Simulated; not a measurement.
# What B97M-V and PBE0 cost for HfSiNH7O3

HfSiNH7O3 has 13 atoms, and is taken here as neutral and with spin multiplicity 3, which need not be its ground state. A geometry optimisation at the PBE0-D4/def2-SVP level (141 basis functions) finished in 3.1 min, on 4 threads of an Intel Xeon Platinum 8259CL (Cascade Lake). Every run below took under five minutes.

Neighbour distances at the start include: Hf–Si 3.41 Å, Hf–O 1.93 Å, Hf–N 2.07 Å, Si–N 1.73 Å. Geometry optimisation, run with an electronic-structure code. Settings: def2-SVP (141 functions); unrestricted; no search from other starts; core potential. PBE0-D4 took 3.1 min on 4 threads of an Intel Xeon Platinum 8259CL (Cascade Lake). Result: energy −621.50822 hartree, dipole 1.84 D.

The geometry is the same as at the start above. Single point, run with an electronic-structure code. Settings: def2-TZVP (243 functions); unrestricted; no search from other starts; core potential. B97M-V took 20 s on 4 threads of an Intel Xeon Platinum 8259CL (Cascade Lake). Result: energy −622.20991 hartree.

The PBE0-D4/def2-SVP run was launched with `dft run in.yaml --threads 4 --pin off --events-out ev --progress --plain --max-ram 8704MiB`.

Each time is the wall time of a single run on a host shared with other jobs, which makes it rough. The program was a development build of December 2026, and later builds may differ in speed. Results belong to these settings; their convergence is not shown here.
